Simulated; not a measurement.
# CH4OSn at 11 levels of theory: results, times and hardware

CH4OSn has 7 atoms, and is taken here as neutral and with spin multiplicity 1. A run at the CCSD(T)/def2-TZVPP level (168 basis functions) needed 45 s, on 4 threads of an Arm Neoverse N1. Every run below took under a minute.

Neighbour distances: Sn–O 2.40 Å, C–O 1.21 Å, Sn–H 1.77 to 1.79 Å, C–H 1.10 Å. The geometry need not be a minimum. Single points, computed with an electronic-structure code. Settings: core potential. Hardware for each run: 4 threads of an Arm Neoverse N1.

| Method | Basis | Energy (hartree) | Correlation energy (hartree) | HOMO–LUMO gap (eV) | Wall time | Notes |
| --- | --- | --- | --- | --- | --- | --- |
| LDA | def2-TZVPP (168 functions) | −328.76025 | – | – | 1.1 s |  |
| PBE-D4 | def2-TZVPP (168 functions) | −329.89469 | – | – | 1.8 s |  |
| B97M-V | def2-TZVPP (168 functions) | −330.00866 | – | – | 7.5 s |  |
| r²SCAN-D4 | def2-TZVPP (168 functions) | −330.04435 | – | – | 3.4 s |  |
| B3LYP-D4 | def2-TZVPP (168 functions) | −330.11917 | – | – | 2.0 s |  |
| PBE0-D4 | def2-TZVPP (168 functions) | −329.90257 | – | 3.44 | 2.1 s |  |
| ωB97M-V | def2-TZVPP (168 functions) | −329.93142 | – | – | 7.0 s |  |
| B2PLYP | def2-TZVPP (168 functions) | −329.73380 | – | – | 3.9 s | 6 frozen orbitals |
| MP2 | def2-QZVPP (316 functions) | −329.37493 | −0.95961 | – | 11 s | 6 frozen orbitals |
| RPA@PBE | def2-TZVPP (168 functions) | −329.47162 | −1.11248 | – | 4.5 s | 6 frozen orbitals |
| CCSD(T) | def2-TZVPP (168 functions) | −329.16863 | −0.76049 | – | 45 s | 6 frozen orbitals |

With matching settings and hardware, B2PLYP/def2-TZVPP took about 2.1 times as long as PBE-D4/def2-TZVPP, RPA@PBE/def2-TZVPP about 2.5 times and CCSD(T)/def2-TZVPP about 25 times. No ratio to PBE-D4/def2-TZVPP is drawn for MP2/def2-QZVPP, since the runs differ in settings.

The CCSD(T)/def2-TZVPP run was launched with `dft run in.yaml --threads 4 --pin off --events-out ev --progress --plain --max-ram 9574MiB`.

Times are wall-clock times, each measured once on a host shared with other jobs, which makes it rough. The times of the program are those of a development build of December 2026. Unless noted, its times include a search for a lower state from other starts. Results belong to these settings; their convergence is not shown here.
